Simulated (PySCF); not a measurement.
C4H10GeS at 2 levels of theory: results, times and hardware

C4H10GeS (SMILES CSC1C[CH]1[GeH3]) has 16 atoms, and is taken here as neutral and with spin multiplicity 1. An NMR calculation at the PBE0/pcSseg-1 level (183 basis functions) finished in 24 s in PySCF, on 1 thread of an Intel Xeon Platinum 8581C (Emerald Rapids). Every run below took under a minute.

Neighbour distances include: Ge–C 1.95 Å, C–S 1.79 to 1.82 Å, C–C 1.49 to 1.50 Å, Ge–H 1.49 to 1.50 Å. NMR calculations, run with PySCF 2.14.0 (with in-house routines). Settings: pcSseg-1 (183 functions); density fitting. Hardware for each run: 1 thread of an Intel Xeon Platinum 8581C (Emerald Rapids).

Method     Mean C shielding (ppm)  Mean H shielding (ppm)  HOMO–LUMO gap (eV)  Wall time  Notes
BHandHLYP  171.3                   29.84                   9.40                18 s       continuum solvent, acetone
PBE0       169.6                   29.66                   7.19                24 s

No ratio is drawn from the two times, since the runs differ in settings.

Each time is the wall time of a single run on a shared host, where other jobs can slow it. Results belong to these settings; their convergence is not shown here.
